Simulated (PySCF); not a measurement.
# C6H9Br at 2 levels of theory: results, times and hardware

C6H9Br (SMILES C=C1CCC(Br)C1) has 16 atoms, and is taken here as neutral and with spin multiplicity 1. A TDDFT calculation at the PBE0/def2-SVPD level (233 basis functions) finished in 66 s in PySCF, on 1 thread of an Intel Xeon at 2.7 GHz. Every run below took under five minutes.

Neighbour distances: C–Br 1.98 Å, C–C 1.32 to 1.53 Å, C–H 1.08 to 1.10 Å. TDDFT calculations with polarisability, run with PySCF 2.14.0 (with in-house routines). Settings: density fitting.
- B97-2 (pcseg-1, 156 functions; 1 singlet and 5 triplets): 13 s on 1 thread of an AMD EPYC 9R45 (Zen 5); lowest singlet excitation 5.96 eV, HOMO–LUMO gap 6.77 eV
- PBE0 (def2-SVPD, 233 functions; 6 singlets and 2 triplets): 66 s on 1 thread of an Intel Xeon at 2.7 GHz; lowest singlet excitation 5.89 eV, HOMO–LUMO gap 6.92 eV

No ratio is drawn from the two times, since the runs differ in hardware and settings.

Times are wall-clock times, each measured once on a host shared with other jobs, which makes it rough. Results belong to these settings; their convergence is not shown here.
